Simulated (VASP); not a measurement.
# Hg2Br4: results and run times by method

The system is a slab of composition Hg2Br4. A run at the r²SCAN-D3(BJ) level (6 atoms, 7×7×1 k mesh) finished in 16 min in VASP, with 1 MPI rank on an AMD EPYC (Zen 5).

Cell: 6 atoms, edges of 4.118, 4.118 and 24.196 Å, angles of 90°, 90° and 66°. Single points with forces and stress, computed with VASP 6.6.1. Settings: a 7×7×1 k mesh; no spin polarisation. Each one ran with 1 MPI rank on an AMD EPYC (Zen 5).

| Method | Basis | Gap (eV) | Largest force (eV/Å) | Wall time |
| --- | --- | --- | --- | --- |
| PBE-D3(BJ) | PAW (Br, Hg), 400 eV | 2.36 | 0.145 | 4.1 min |
| r²SCAN-D3(BJ) | PAW (Br, Hg), 440 eV | 2.79 | 0.208 | 16 min |

No cost ratio is given, since the runs differ in settings. The time of r²SCAN-D3(BJ) includes a first step with PBE, which took 3.8 min.

Each step of the r²SCAN-D3(BJ) run was launched with `mpirun -np 1 vasp_std > vasp.out`.

Times are wall-clock times, each measured once on a host shared with other jobs, which makes it rough. Gaps lie between the cell's highest filled and lowest empty level on the k mesh. The results hold for the settings shown, and need not be converged.
